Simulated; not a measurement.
# C2H2F3Ga at 3 levels of theory: results, times and hardware

C2H2F3Ga (SMILES C=[C](F)[Ga]([F])[F]) has 8 atoms, and is taken here as neutral and with spin multiplicity 1. A run at the CCSD(T)/def2-SVP level (112 basis functions) took 20 s, on 2 threads of an Intel Xeon Platinum 8259CL (Cascade Lake). Every run below took under a minute.

Neighbour distances include: Ga–F 1.74 Å, Ga–C 1.94 Å, C–F 1.33 Å, C–C 1.33 Å. Single points, computed with an electronic-structure code. Each run used 2 threads of an Intel Xeon Platinum 8259CL (Cascade Lake).
- MP2 (def2-TZVPP, 231 functions; 14 frozen orbitals): 7.2 s; energy −2299.97136 hartree, correlation energy −1.28093 hartree
- CCSD(T) (def2-SVP, 112 functions; 14 frozen orbitals): 20 s; energy −2299.03050 hartree, correlation energy −1.05829 hartree

No cost ratio is given, since the runs differ in settings.

Another geometry was used too. Neighbour distances include: Ga–F 1.75 to 1.76 Å, Ga–C 2.03 Å, C–F 1.33 Å, C–C 1.31 Å. Single point, computed with an electronic-structure code. Settings: def2-SVP (112 functions); no search from other starts. r²SCAN-D4 took 2.8 s on 2 threads of an Intel Xeon Platinum 8259CL (Cascade Lake). Result: energy −2301.13093 hartree, HOMO–LUMO gap 5.16 eV.

The CCSD(T)/def2-SVP run was launched with `dft run input.yaml --threads 2 --pin off --max-ram 4350MiB --events-out events.jsonl --progress --plain --runs-dir runs`.

Each time is the wall time of a single run on a shared host, where other jobs can slow it. The program was a development build of December 2026, and later builds may differ in speed. Unless noted, its times include a search for a lower state from other starts. The results hold for the settings shown, and need not be converged.
